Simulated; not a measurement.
# Timings for Be3O3: PBE, PBE0 and more

Be3O3 has 6 atoms, and is taken here as neutral and with spin multiplicity 1. A run at the PBE0-D4/def2-TZVP level (150 basis functions) finished in 1.1 s, on 4 threads of an Arm Neoverse V2, building on an earlier run. Every run below took under ten seconds.

Neighbour distances: Be–O 1.44 to 1.53 Å, Be–Be 2.26 Å. Single points, computed with an electronic-structure code. Settings: def2-TZVP (150 functions); no search from other starts; started from an earlier run. Each one ran with 4 threads of an Arm Neoverse V2.
- PBE-D4: 0.85 s; energy −269.94822 hartree, HOMO–LUMO gap 2.75 eV
- r²SCAN-D4: 1.7 s; energy −270.13967 hartree, HOMO–LUMO gap 3.50 eV
- PBE0-D4: 1.1 s; energy −269.95183 hartree, HOMO–LUMO gap 5.07 eV

No ratio to PBE-D4 is drawn for r²SCAN-D4 or PBE0-D4, because of a start from an earlier run.

The PBE0-D4 run was launched with `dft run in.yaml --threads 4 --pin off --events-out ev --progress --plain --max-ram 3916MiB`.

Each time is the wall time of a single run on a host shared with other jobs, which makes it rough. The times of the program are those of a development build of December 2026. Results belong to these settings; their convergence is not shown here.
